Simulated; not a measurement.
# How long does MP2 take for CH3B2ClF?

CH3B2ClF (SMILES FBC[B+]Cl) has 8 atoms, and is taken here with a charge of +1 and with spin multiplicity 1. A run at the MP2/def2-TZVPP level (208 basis functions) needed 14 s, on 1 thread of an AMD EPYC (Zen 3). Every run below took under a minute.

Neighbour distances include: B–Cl 1.62 Å, B–F 1.31 Å, B–C 1.48 to 1.63 Å, C–H 1.10 to 1.11 Å. Single points, computed with an electronic-structure code. Each one ran with 1 thread of an AMD EPYC (Zen 3).

| Method | Basis | Energy (hartree) | Correlation energy (hartree) | HOMO–LUMO gap (eV) | Wall time | Notes |
| --- | --- | --- | --- | --- | --- | --- |
| PBE0 | def2-TZVPD (224 functions) | −649.15406 | – | 6.76 | 29 s | also forces |
| MP2 | def2-TZVPP (208 functions) | −648.58996 | −0.76643 | – | 14 s | 9 frozen orbitals |
| CCSD(T) | def2-SVP (89 functions) | −648.09778 | −0.65543 | – | 16 s | 9 frozen orbitals |

No ratio to PBE0/def2-TZVPD is drawn for MP2/def2-TZVPP or CCSD(T)/def2-SVP, since the runs differ in settings.

Another geometry was used too. Neighbour distances include: B–Cl 1.55 Å, B–F 1.29 Å, B–C 1.49 to 1.64 Å, C–H 1.09 to 1.10 Å. Single point, computed with an electronic-structure code. Settings: def2-SVP (89 functions); no search from other starts. r²SCAN-D4 took 7.0 s on 1 thread of an AMD EPYC (Zen 3). Result: energy −649.00909 hartree, HOMO–LUMO gap 4.99 eV.

The MP2/def2-TZVPP run was launched with `dft run input.yaml --threads 1 --pin off --max-ram 2610MiB --events-out events.jsonl --progress --plain --runs-dir runs`.

Each time is the wall time of a single run on a host shared with other jobs, which makes it rough. The program was a development build of December 2026, and later builds may differ in speed. Unless noted, its times include a search for a lower state from other starts. The results hold for the settings shown, and need not be converged.
